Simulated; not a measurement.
# CH4AlOS at 6 levels of theory: results, times and hardware

CH4AlOS has 8 atoms, and is taken here with a charge of +1 and with spin multiplicity 1. A run at the CCSD(T)/def2-TZVPP level (202 basis functions) took 70 s, on 2 threads of an Arm Neoverse V1. Every run below took under five minutes.

Neighbour distances include: Al–S 2.33 Å, C–S 1.91 Å, Al–O 1.63 Å, Al–C 1.89 Å. Single points, run with an electronic-structure code. Settings: def2-TZVPP (202 functions). Each one ran with 2 threads of an Arm Neoverse V1.
- PBE-D4: 2.5 s; energy −755.77343 hartree
- r²SCAN-D4: 6.0 s; energy −756.09740 hartree
- B3LYP-D4: 3.3 s; energy −756.25811 hartree
- PBE0-D4: 4.0 s; energy −755.83155 hartree, HOMO–LUMO gap 6.24 eV
- ωB97M-V: 12 s; energy −756.12932 hartree
- CCSD(T) (12 frozen orbitals): 70 s; energy −755.08612 hartree, correlation energy −0.70523 hartree

On like hardware and at like settings, r²SCAN-D4 took about 2.4 times as long as PBE-D4, ωB97M-V about 4.6 times and CCSD(T) about 28 times.

The CCSD(T) run was launched with `dft run in.yaml --threads 2 --pin off --events-out ev --progress --plain --max-ram 4352MiB`.

Each time is the wall time of a single run on a shared host, where other jobs can slow it. The times of the program are those of a development build of December 2026. Unless noted, its times include a search for a lower state from other starts. Results belong to these settings; their convergence is not shown here.
